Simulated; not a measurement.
# AgO: results and run times by method

The system is a periodic cell of composition AgO. A run at the r²SCAN level (4 atoms, 9×9×5 k mesh) finished in 21 s, on 1 thread of an Intel Xeon Platinum 8375C (Ice Lake). Every run below took under a minute.

Starting cell: 4 atoms, edges of 3.015, 3.015 and 5.305 Å, angles of 90°, 90° and 89.8°, 12.05 Å³ per atom. Relaxation of cell and atoms, computed with an electronic-structure code. Settings: plane waves to 420 eV with PAW; a 6×6×4 k mesh; no spin polarisation. PBEsol took 31 s on 1 thread of an Intel Xeon Platinum 8488C (Sapphire Rapids). Result: relaxed volume 14.23 Å³/atom, no gap.

Another cell: 4 atoms, edges of 3.244, 3.244 and 5.524 Å, angles of 90.2°, 90.2° and 89.2°, 14.54 Å³ per atom. Single point with forces, stress, populations and fields on a grid, run with an electronic-structure code. Settings: plane waves to 500 eV with PAW; a 9×9×5 k mesh; no spin polarisation. r²SCAN took 21 s on 1 thread of an Intel Xeon Platinum 8375C (Ice Lake). Result: no gap, pressure 0.0 GPa.

The r²SCAN run was launched with `dft run input.yaml --threads 1 --pin off --max-ram 3072MiB --backend cpu --events-out ev --progress --plain --runs-dir out`.

Each time is the wall time of a single run on a host shared with other jobs, which makes it rough. The program was a development build of December 2026, and later builds may differ in speed. The results hold for the settings shown, and need not be converged.
